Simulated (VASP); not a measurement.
# The cost of calculations on Al3H8

The system is a crystal of composition Al3H8. A run at the r²SCAN level (11 atoms, 12×12×6 k mesh) took 17 min in VASP, with 1 MPI rank on an AMD EPYC (Zen 5).

Cell: 11 atoms, space group P-3m1, edges of 4.517, 4.517 and 7.200 Å, angles of 90°, 90° and 120°, 11.56 Å³ per atom. Single points with forces and stress, computed with VASP 6.6.1. Settings: a 12×12×6 k mesh; no spin polarisation.
- PBE (plane waves to 520 eV with PAW (Al, H); also fields on a grid): 8.3 min with 1 MPI rank on an Intel Xeon Platinum 8488C (Sapphire Rapids); no gap, pressure −0.1 GPa, largest force 0.002 eV/Å
- r²SCAN (plane waves to 550 eV with PAW (Al, H)): 17 min with 1 MPI rank on an AMD EPYC (Zen 5); no gap, pressure −1.1 GPa, largest force 0.112 eV/Å

No ratio is drawn from the two times, since the runs differ in hardware and settings. The time of r²SCAN includes a first step with PBE, which took 4.1 min.

Each step of the r²SCAN run was launched with `mpirun -np 1 vasp_std > vasp.out`.

Each time is the wall time of a single run on a shared host, where other jobs can slow it. Results belong to these settings; their convergence is not shown here.
